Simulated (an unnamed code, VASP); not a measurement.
YZn34O36 at 3 levels of theory: results, times and hardware

The system is a supercell of composition YZn34O36 with a charge of −1 per cell. A run at the HSE06 level (71 atoms, 1×1×1 k mesh) took 1.8 min in the unnamed code, on 8 threads of an Intel Xeon Platinum 8259CL (Cascade Lake), building on an earlier run.

Cell: 71 atoms, edges of 9.840, 9.840 and 10.588 Å, angles of 90°, 90° and 120°, 12.50 Å³ per atom. Single points with forces, run with the unnamed code. Settings: no spin polarisation. Hardware for each run: 8 threads of an Intel Xeon Platinum 8259CL (Cascade Lake).

Method  Basis                         k mesh         Gap (eV)  Largest force (eV/Å)  Wall time  Notes
PBE     PAW (an earlier set), 420 eV  2×2×2 shifted  1.51      0.132                 51 s       started from an earlier run; also populations and analysis of states
r²SCAN  PAW (an earlier set), 500 eV  2×2×2 shifted  1.90      0.310                 73 s
HSE06   PAW (an earlier set), 420 eV  1×1×1          2.30      0.285                 1.8 min    started from an earlier run; also populations and analysis of states

No ratio to PBE is drawn for r²SCAN or HSE06, since the runs differ in settings.

Cell: 71 atoms, edges of 9.840, 9.840 and 10.588 Å, angles of 90°, 90° and 120°, 12.50 Å³ per atom. Its atoms' positions may differ from those above. Single points with forces and stress, computed with VASP 6.6.1. Settings: a 1×1×1 k mesh; no spin polarisation.

Method  Basis                      Largest force (eV/Å)  Hardware
PBE     PAW (O, Y_sv, Zn), 520 eV  0.063                 1 MPI rank, AMD EPYC (Zen 5)
r²SCAN  PAW (O, Y_sv, Zn), 580 eV  0.206                 1 × NVIDIA H100 + 1 MPI rank, AMD EPYC 7R13 (Zen 3)

The HSE06 run was launched with:
    dft run input.yaml --threads 8 --pin off --max-ram 19783MiB --backend cpu --events-out ev --progress --plain --runs-dir out

Times are wall-clock times, each measured once on a host shared with other jobs, which makes it rough. The times of the unnamed code are those of a development build of December 2026. Gaps lie between the cell's highest filled and lowest empty level on the k mesh. The 1×1×1 mesh is coarse, and a denser one would cost more. The results hold for the settings shown, and need not be converged.
